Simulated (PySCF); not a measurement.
# C6H3Yb at 3 levels of theory: results, times and hardware

C6H3Yb has 10 atoms, and is taken here as neutral and with spin multiplicity 1. A run at the B3LYP level (132 basis functions) needed 5.4 s in PySCF, on 4 threads of an Arm Neoverse V1, building on an earlier run. Every run below took under ten seconds.

Neighbour distances: Yb–C 2.29 Å, C–C 1.24 Å, C–H 1.08 Å. Single points with forces, run with PySCF 2.14.0. Settings: Yb lcecp-1-SVP with ECP59, C def2-SVP, H def2-SVP (132 functions); density fitting; 13 f electrons in the core, outside the multiplicity; started from an earlier run. Each run used 4 threads of an Arm Neoverse V1.
- M06-L: 9.1 s; energy −269.47206 hartree, HOMO–LUMO gap 4.67 eV
- r²SCAN: 8.6 s; energy −269.36477 hartree, HOMO–LUMO gap 4.30 eV
- B3LYP: 5.4 s; energy −269.52056 hartree, HOMO–LUMO gap 4.94 eV

No ratio to M06-L is drawn for B3LYP, because of a start from an earlier run.

The B3LYP run was launched with `OMP_NUM_THREADS=4 python run.py`.

Each time is the wall time of a single run on a shared host, where other jobs can slow it. The results hold for the settings shown, and need not be converged.
